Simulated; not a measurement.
# Timings for K4H4S4: PBE, RPA@PBE and more

K4H4S4 has 12 atoms, and is taken here as neutral and with spin multiplicity 1. A run at the RPA@PBE/def2-TZVP level (304 basis functions) finished in 23 s, on 4 threads of an Arm Neoverse V1, building on an earlier run. Every run below took under a minute.

Neighbour distances: K–S 3.02 Å, S–H 1.35 Å. Single points, computed with an electronic-structure code. Settings: def2-TZVP (304 functions); no search from other starts; started from an earlier run. Each one ran with 4 threads of an Arm Neoverse V1.

| Method | Energy (hartree) | Correlation energy (hartree) | HOMO–LUMO gap (eV) | Dipole (D) | Wall time | Notes |
| --- | --- | --- | --- | --- | --- | --- |
| PBE-D4 | −3993.66404 | – | 3.15 | 0.04 | 9.0 s | also forces |
| r²SCAN-D4 | −3994.97535 | – | 3.89 | – | 18 s |  |
| HF | −3989.43135 | – | 8.67 | – | 15 s |  |
| PBE0-D4 | −3993.99251 | – | 4.80 | – | 23 s |  |
| PBE-QIDH | −3993.24533 | – | – | – | 25 s | 40 frozen orbitals |
| MP2 | −3990.81362 | −1.38223 | – | – | 15 s | 40 frozen orbitals |
| RPA@PBE | −3991.61336 | −2.24832 | – | – | 23 s | 40 frozen orbitals |

No ratio to PBE-D4 is drawn for the higher levels, since the runs differ in settings.

The RPA@PBE run was launched with `dft run in.yaml --threads 4 --pin off --events-out ev --progress --plain --max-ram 4787MiB`.

Times are wall-clock times, each measured once on a shared host, where other jobs can slow it. The program was a development build of December 2026, and later builds may differ in speed. The results hold for the settings shown, and need not be converged.
